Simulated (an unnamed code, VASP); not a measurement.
# What r²SCAN cost for Rb3P3Te

The system is a crystal of composition Rb3P3Te. A relaxation of cell and atoms at the r²SCAN+rVV10 level (7 atoms, 4×4×4 k mesh) took 60 s in the unnamed code, on 4 threads of an Arm Neoverse V1.

Starting cell: 7 atoms, space group R3m, edges of 6.775 Å, angles of 109.3°, 34.47 Å³ per atom. Relaxation of cell and atoms, run with the unnamed code. Settings: plane waves to 500 eV with PAW; a 4×4×4 k mesh; no spin polarisation. r²SCAN+rVV10 took 60 s on 4 threads of an Arm Neoverse V1. Result: relaxed volume 34.78 Å³/atom, gap 0.24 eV.

The cell is the same as at the start above. Single point with forces and stress, computed with VASP 6.6.1. Settings: plane waves to 500 eV with PAW (P, Rb_sv, Te); a 4×4×4 k mesh; no spin polarisation; PBEsol. Result: gap 0.14 eV, pressure 0.1 GPa, largest force 0.011 eV/Å.

The r²SCAN+rVV10 run was launched with `dft run input.yaml --threads 4 --pin off --max-ram 4608MiB --backend cpu --events-out ev --progress --plain --runs-dir out`.

Times are wall-clock times, each measured once on a host shared with other jobs, which makes it rough. The unnamed code was a development build of December 2026, and later builds may differ in speed. Gaps are read on the k mesh, which can miss the band edges. Results belong to these settings; their convergence is not shown here.
